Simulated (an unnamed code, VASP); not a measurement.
# AlAs: results and run times by method

The system is a crystal of composition AlAs. A relaxation of cell and atoms at the HSE06 level (2 atoms, 5×5×5 k mesh) needed 57 s in the unnamed code, on 2 threads of an Intel Xeon Platinum 8259CL (Cascade Lake).

Starting cell: 2 atoms, space group Fm-3m, edges of 3.745 Å, angles of 60°, 18.58 Å³ per atom. Relaxations of cell and atoms, computed with the unnamed code. Settings: plane waves to 420 eV with PAW; no spin polarisation.

| Method | k mesh | Relaxed volume (Å³/atom) | Gap (eV) | Wall time | Hardware | Notes |
| --- | --- | --- | --- | --- | --- | --- |
| PBE | 9×9×9 | 18.61 | none | 2.5 s | 2 threads, Arm Neoverse V1 | also fields on a grid |
| HF | 5×5×5 | 18.62 | none | 30 s | 1 × NVIDIA H100 + 2 threads, AMD EPYC 7R13 (Zen 3) |  |
| HSE06 | 5×5×5 | 18.22 | none | 57 s | 2 threads, Intel Xeon Platinum 8259CL (Cascade Lake) |  |
| PBE0 | 5×5×5 | 18.26 | none | 55 s | 1 × NVIDIA H100 + 2 threads, AMD EPYC 7R13 (Zen 3) |  |
| PBEsol0 | 5×5×5 | 17.92 | none | 34 s | 1 × NVIDIA H100 + 2 threads, AMD EPYC 7R13 (Zen 3) |  |

No ratio to PBE is drawn for HSE06, PBE0 or PBEsol0, since the runs differ in hardware and settings.

The cell is the same as at the start above. Single points, run with VASP 6.6.1.

| Method | Basis | k mesh | Gap (eV) | Pressure (GPa) | Hardware | Notes |
| --- | --- | --- | --- | --- | --- | --- |
| PBE | PAW (Al, As), 520 eV | 6×6×6 | none | 1.0 | 1 MPI rank, Intel Xeon Platinum 8375C (Ice Lake) | no spin polarisation |
| r²SCAN+SOC | PAW (Al, As), 550 eV | 7×7×7 | – | −2.1 | 1 MPI rank, AMD EPYC 7R43 (Zen 3) | noncollinear spin; also populations |
| HSE06 | PAW (Al, As), 400 eV | 6×6×6 | none | −1.7 | 1 MPI rank, Intel Xeon Platinum 8375C (Ice Lake) | no spin polarisation |

Starting cell: 2 atoms, space group Fm-3m, edges of 3.746 Å, angles of 60°, 18.58 Å³ per atom. Relaxation of cell and atoms, computed with the unnamed code. Further output: fields on a grid. Settings: plane waves to 500 eV with PAW; an 8×8×8 k mesh; no spin polarisation. r²SCAN took 7.0 s on 2 threads of an Intel Xeon Platinum 8259CL (Cascade Lake). Result: relaxed volume 18.17 Å³/atom, no gap.

The HSE06 (unnamed code) run was launched with `dft run input.yaml --threads 2 --pin off --max-ram 5632MiB --backend cpu --events-out ev --progress --plain --runs-dir out`.

Times are wall-clock times, each measured once on a shared host, where other jobs can slow it. Other jobs may have used the GPU too. The times of the unnamed code are those of a development build of December 2026. Results belong to these settings; their convergence is not shown here.
